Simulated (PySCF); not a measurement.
# Timings for C8H11B: ωB97X-D and PBE0

C8H11B (SMILES CB(C)c1ccccc1) has 20 atoms, and is taken here as neutral and with spin multiplicity 1. An NMR calculation at the PBE0/pcSseg-1 level (208 basis functions) needed 34 s in PySCF, on 1 thread of an Arm Neoverse V1. Every run below took under five minutes.

Neighbour distances: C–C 1.39 to 1.41 Å, B–C 1.57 to 1.58 Å, C–H 1.09 to 1.11 Å. TDDFT calculation with polarisability, computed with PySCF 2.14.0 (with in-house routines). Settings: def2-SVPD (268 functions); density fitting; continuum solvent, benzene. ωB97X-D (6 singlets) took 64 s on 1 thread of an Arm Neoverse V1. Result: lowest singlet excitation 5.02 eV, HOMO–LUMO gap 9.42 eV.

The geometry is the same as above. NMR calculation, computed with PySCF 2.14.0 (with in-house routines). Settings: pcSseg-1 (208 functions); density fitting; continuum solvent, tetrahydrofuran. PBE0 took 34 s on 1 thread of an Arm Neoverse V1. Result: mean C shielding 77.1 ppm, mean H shielding 26.89 ppm, HOMO–LUMO gap 5.93 eV.

Times are wall-clock times, each measured once on a host shared with other jobs, which makes it rough. Results belong to these settings; their convergence is not shown here.
